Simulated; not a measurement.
What HF and r²SCAN cost for C2H8GeO3

C2H8GeO3 (SMILES CC[O][GeH]([OH])[OH]) has 14 atoms, and is taken here as neutral and with spin multiplicity 1. A run at the r²SCAN-D4/def2-SVP level (142 basis functions) needed 3.6 s, on 2 threads of an Arm Neoverse V1. Every run below took under ten seconds.

Neighbour distances include: Ge–O 1.73 to 1.74 Å, C–O 1.42 Å, C–C 1.52 Å, Ge–H 1.50 Å. Single points, computed with an electronic-structure code. Hardware for each run: 2 threads of an Arm Neoverse V1.

Method     Basis                     Energy (hartree)  HOMO–LUMO gap (eV)  Wall time  Notes
r²SCAN-D4  def2-SVP (142 functions)  −2383.09946       7.28                3.6 s      no search from other starts
HF         STO-3G (51 functions)     −2352.79596       –                   0.36 s

No ratio is drawn from the two times, since the runs differ in settings.

The r²SCAN-D4/def2-SVP run was launched with:
    dft run input.yaml --threads 2 --pin off --max-ram 6090MiB --events-out events.jsonl --progress --plain --runs-dir runs

Times are wall-clock times, each measured once on a shared host, where other jobs can slow it. The times of the program are those of a development build of December 2026. Unless noted, its times include a search for a lower state from other starts. Results belong to these settings; their convergence is not shown here.
